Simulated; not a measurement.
# HgTeO3 at 2 levels of theory: results, times and hardware

The system is a periodic cell of composition HgTeO3. A run at the r²SCAN level (5 atoms, 6×6×6 k mesh) needed 57 s, on 1 thread of an Arm Neoverse N1.

Starting cell: 5 atoms, edges of 4.526 Å, angles of 87.4°, 18.49 Å³ per atom. Relaxation of cell and atoms, run with an electronic-structure code. Settings: plane waves to 420 eV with PAW; a 3×3×3 k mesh; no spin polarisation. PBE took 67 s on 1 thread of an Arm Neoverse N1. Result: relaxed volume 20.81 Å³/atom, gap 1.62 eV.

Another cell: 5 atoms, space group R3, edges of 4.735 Å, angles of 83.4°, 20.84 Å³ per atom. Single point with forces and stress, computed with an electronic-structure code. Settings: plane waves to 500 eV with PAW; a 6×6×6 k mesh; no spin polarisation. r²SCAN took 57 s on 1 thread of an Arm Neoverse N1. Result: gap 1.92 eV, pressure −3.5 GPa, largest force 0.897 eV/Å.

The forces show that the atoms are well away from equilibrium.

The r²SCAN run was launched with `dft run input.yaml --threads 1 --pin off --max-ram 2560MiB --backend cpu --events-out ev --progress --plain --runs-dir out`.

Each time is the wall time of a single run on a shared host, where other jobs can slow it. The program was a development build of December 2026, and later builds may differ in speed. Gaps are read on the k mesh, which can miss the band edges. The results hold for the settings shown, and need not be converged.
